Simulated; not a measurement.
# The cost of calculations on C3H10Si4

C3H10Si4 (SMILES C#C[Si]1(C)[SiH2][SiH2][SiH2]1) has 17 atoms, and is taken here as neutral and with spin multiplicity 3, which need not be its ground state. A run at the PBE0/def2-SVPD level (236 basis functions) needed 80 s, on 2 threads of an Intel Xeon at 2.7 GHz. Every run below took under five minutes.

Neighbour distances include: Si–Si 2.37 Å, Si–C 1.84 to 1.89 Å, C–C 1.23 Å, Si–H 1.51 Å. Single point, run with an electronic-structure code. Settings: def2-SVPD (236 functions); unrestricted. PBE0 took 80 s on 2 threads of an Intel Xeon at 2.7 GHz. Result: energy −1277.01977 hartree.

Another geometry was used too. Neighbour distances include: Si–Si 2.35 to 2.38 Å, Si–C 1.86 to 1.91 Å, C–C 1.20 Å, Si–H 1.47 Å. Single point, run with an electronic-structure code. Settings: def2-SVP (164 functions); unrestricted; no search from other starts. r²SCAN-D4 took 9.9 s on 2 threads of an Intel Xeon at 2.7 GHz. Result: energy −1277.47326 hartree.

The PBE0/def2-SVPD run was launched with `dft run input.yaml --threads 2 --pin off --max-ram 5220MiB --events-out events.jsonl --progress --plain --runs-dir runs`.

Times are wall-clock times, each measured once on a host shared with other jobs, which makes it rough. The times of the program are those of a development build of December 2026. Unless noted, its times include a search for a lower state from other starts. The results hold for the settings shown, and need not be converged.
